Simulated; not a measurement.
# NaLi64S32 at 2 levels of theory: results, times and hardware

The system is a supercell of composition NaLi64S32. A run at the HSE06 level (97 atoms, 1×1×1 shifted k mesh) took 78 s, on one NVIDIA H100 GPU and 4 threads of an AMD EPYC 7R13 (Zen 3). Every run below took under five minutes.

Cell: 97 atoms, edges of 11.314 Å, angles of 90°, 14.93 Å³ per atom. Single points with forces, populations and analysis of states, run with an electronic-structure code. Settings: a 1×1×1 shifted k mesh; spin-polarised; symmetry off. Each run used one NVIDIA H100 GPU and 4 threads of an AMD EPYC 7R13 (Zen 3).

| Method | Basis | Gap (eV) | Largest force (eV/Å) | Net moment (μB) | Wall time |
| --- | --- | --- | --- | --- | --- |
| r²SCAN | PAW, 500 eV | 0.13 | 0.019 | 1.00 | 14 s |
| HSE06 | PAW, 420 eV | – | 0.016 | – | 78 s |

No ratio is drawn from the two times, since the runs differ in settings. At one k point in this cell, the results of HSE06 may be off.

The HSE06 run was launched with `dft run in.yaml --threads 4 --pin off --max-ram 42750MiB --runs-dir r --events-out ev --progress --plain --backend cuda --devices 0, --max-vram 37GiB`.

Each time is the wall time of a single run on a shared host, where other jobs can slow it. Other jobs may have used the GPU too. The times of the program are those of a development build of December 2026. With spin, its times can include a search for a lower state. Gaps lie between the cell's highest filled and lowest empty level on the k mesh. Some runs may not have reached the lowest state. Results belong to these settings; their convergence is not shown here.
